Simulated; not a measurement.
# C3H4OS: results and run times by method

C3H4OS has 9 atoms, and is taken here as neutral and with spin multiplicity 1. A run at the CCSD(T)/def2-TZVPP level (222 basis functions) took 86 s, on 4 threads of an Arm Neoverse V1. Every run below took under five minutes.

Neighbour distances include: C–S 1.70 Å, C–O 1.27 Å, C–C 1.33 to 1.45 Å, S–H 1.63 Å. The geometry comes from a search for a transition state. Single points, computed with an electronic-structure code. Hardware for each run: 4 threads of an Arm Neoverse V1.

| Method | Basis | Energy (hartree) | Correlation energy (hartree) | HOMO–LUMO gap (eV) | Wall time | Notes |
| --- | --- | --- | --- | --- | --- | --- |
| BLYP-D4 | def2-TZVPP (222 functions) | −590.12499 | – | – | 1.6 s |  |
| PBE-D4 | def2-TZVPP (222 functions) | −589.77874 | – | – | 1.6 s |  |
| B97M-V | def2-TZVPP (222 functions) | −590.04238 | – | – | 7.0 s |  |
| r²SCAN-D4 | def2-TZVPP (222 functions) | −590.03433 | – | – | 3.1 s |  |
| HF | STO-3G (33 functions) | −581.39563 | – | – | 0.10 s |  |
| B3LYP-D4 | def2-TZVPP (222 functions) | −590.19375 | – | – | 2.0 s |  |
| PBE0-D4 | def2-TZVPP (222 functions) | −589.80718 | – | 5.05 | 2.2 s |  |
| ωB97M-V | def2-TZVPP (222 functions) | −590.06597 | – | – | 6.5 s |  |
| B2PLYP | def2-TZVPP (222 functions) | −589.88245 | – | – | 4.2 s | 9 frozen orbitals |
| MP2 | def2-QZVPP (418 functions) | −589.31163 | −0.96936 | – | 18 s | 9 frozen orbitals |
| RPA@PBE | def2-TZVPP (222 functions) | −589.70082 | −1.44156 | – | 4.2 s | 9 frozen orbitals |
| CCSD(T) | def2-TZVPP (222 functions) | −589.30003 | −0.97718 | – | 86 s | 9 frozen orbitals |

On like hardware and at like settings, B2PLYP/def2-TZVPP took about 2.6 times as long as PBE-D4/def2-TZVPP, RPA@PBE/def2-TZVPP about 2.6 times and CCSD(T)/def2-TZVPP about 54 times. No ratio to PBE-D4/def2-TZVPP is drawn for MP2/def2-QZVPP, since the runs differ in settings.

The CCSD(T)/def2-TZVPP run was launched with `dft run in.yaml --threads 4 --pin off --events-out ev --progress --plain --max-ram 9574MiB`.

Times are wall-clock times, each measured once on a host shared with other jobs, which makes it rough. The program was a development build of December 2026, and later builds may differ in speed. Unless noted, its times include a search for a lower state from other starts. The results hold for the settings shown, and need not be converged.
